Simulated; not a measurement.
# C3H6BF2N at 3 levels of theory: results, times and hardware

C3H6BF2N (SMILES CC(=N)CB(F)F) has 13 atoms, and is taken here as neutral and with spin multiplicity 1. A run at the CCSD(T)/def2-SVP level (128 basis functions) finished in 40 s, on 2 threads of an Intel Xeon at 2.7 GHz.

Neighbour distances include: B–F 1.32 Å, C–N 1.27 Å, C–C 1.50 Å, B–C 1.56 Å. Single points, computed with an electronic-structure code. Hardware for each run: 2 threads of an Intel Xeon at 2.7 GHz.
- MP2 (def2-TZVPP, 301 functions; 7 frozen orbitals): 18 s; energy −396.69642 hartree, correlation energy −1.29126 hartree
- CCSD(T) (def2-SVP, 128 functions; 7 frozen orbitals): 40 s; energy −396.03213 hartree, correlation energy −1.09916 hartree

No cost ratio is given, since the runs differ in settings.

Another geometry was used too. Neighbour distances include: B–F 1.32 Å, C–N 1.26 Å, C–C 1.50 to 1.51 Å, B–C 1.58 Å. Single point, computed with an electronic-structure code. Settings: def2-SVP (128 functions); no search from other starts. r²SCAN-D4 took 2.0 s on 2 threads of an Intel Xeon at 2.7 GHz. Result: energy −396.83546 hartree.

The CCSD(T)/def2-SVP run was launched with `dft run input.yaml --threads 2 --pin off --max-ram 4350MiB --events-out events.jsonl --progress --plain --runs-dir runs`.

Each time is the wall time of a single run on a shared host, where other jobs can slow it. The program was a development build of December 2026, and later builds may differ in speed. Unless noted, its times include a search for a lower state from other starts. The results hold for the settings shown, and need not be converged.
